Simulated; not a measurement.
What PBE and RPA@PBE cost for Hg3H12Te3

Hg3H12Te3 has 18 atoms, and is taken here as neutral and with spin multiplicity 1. A run at the RPA@PBE/def2-SVP level (234 basis functions) needed 23 s, on 4 threads of an Arm Neoverse V2, building on an earlier run.

Neighbour distances: Hg–H 1.66 Å, Te–H 1.66 Å. No bond of normal length joins its 6 pieces, which come within 3.66 Å. Single points, computed with an electronic-structure code. Settings: no search from other starts; core potential; started from an earlier run. Each one ran with 4 threads of an Arm Neoverse V2.

Method     Basis                      Energy (hartree)  Correlation energy (hartree)  HOMO–LUMO gap (eV)  Dipole (D)  Wall time  Notes
PBE-D4     def2-SVP (234 functions)   −1271.62198       –                             3.64                –           5.0 s
r²SCAN-D4  def2-TZVP (351 functions)  −1272.14742       –                             3.93                0.07        21 s       also forces
HF         def2-TZVP (351 functions)  −1265.39482       –                             10.30               –           34 s
HSE06-D4   def2-TZVP (351 functions)  −1271.64200       –                             4.55                –           22 s
PBE0-D4    def2-SVP (234 functions)   −1271.56969       –                             5.46                –           10 s
MP2        def2-SVP (234 functions)   −1266.92626       −1.61385                      –                   –           13 s       12 frozen orbitals
RPA@PBE    def2-SVP (234 functions)   −1267.54997       −2.34817                      –                   –           23 s       12 frozen orbitals

No ratio to PBE-D4/def2-SVP is drawn for the higher levels, because of different settings or a start from an earlier run.

The RPA@PBE/def2-SVP run was launched with:
    dft run in.yaml --threads 4 --pin off --events-out ev --progress --plain --max-ram 4787MiB

Each time is the wall time of a single run on a shared host, where other jobs can slow it. The program was a development build of December 2026, and later builds may differ in speed. The results hold for the settings shown, and need not be converged.
